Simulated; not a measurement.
# CH6NNaOSi: results and run times by method

CH6NNaOSi has 11 atoms, and is taken here as neutral and with spin multiplicity 1. A run at the CCSD(T)/def2-SVP level (105 basis functions) needed 12 s, on 2 threads of an Arm Neoverse V1. Every run below took under a minute.

Neighbour distances include: Na–Si 2.81 Å, Si–O 1.60 Å, Si–N 1.84 Å, Si–C 1.88 Å. Single points, computed with an electronic-structure code. Hardware for each run: 2 threads of an Arm Neoverse V1.
- PBE0 (def2-TZVPD, 246 functions; also forces): 11 s; energy −623.27363 hartree, HOMO–LUMO gap 5.20 eV, dipole 6.59 D
- MP2 (def2-TZVPP, 251 functions; 9 frozen orbitals): 6.3 s; energy −622.61261 hartree, correlation energy −0.94080 hartree
- CCSD(T) (def2-SVP, 105 functions; 9 frozen orbitals): 12 s; energy −621.97005 hartree, correlation energy −0.67293 hartree

No ratio to PBE0/def2-TZVPD is drawn for MP2/def2-TZVPP or CCSD(T)/def2-SVP, since the runs differ in settings.

Another geometry was used too. Neighbour distances include: Na–Si 2.72 Å, Si–O 1.56 Å, Si–N 1.80 Å, Si–C 1.90 Å. Single point, computed with an electronic-structure code. Settings: def2-SVP (105 functions); no search from other starts. r²SCAN-D4 took 2.1 s on 2 threads of an Arm Neoverse V1. Result: energy −623.16399 hartree.

The CCSD(T)/def2-SVP run was launched with `dft run input.yaml --threads 2 --pin off --max-ram 4350MiB --events-out events.jsonl --progress --plain --runs-dir runs`.

Times are wall-clock times, each measured once on a shared host, where other jobs can slow it. The program was a development build of December 2026, and later builds may differ in speed. Unless noted, its times include a search for a lower state from other starts. Results belong to these settings; their convergence is not shown here.
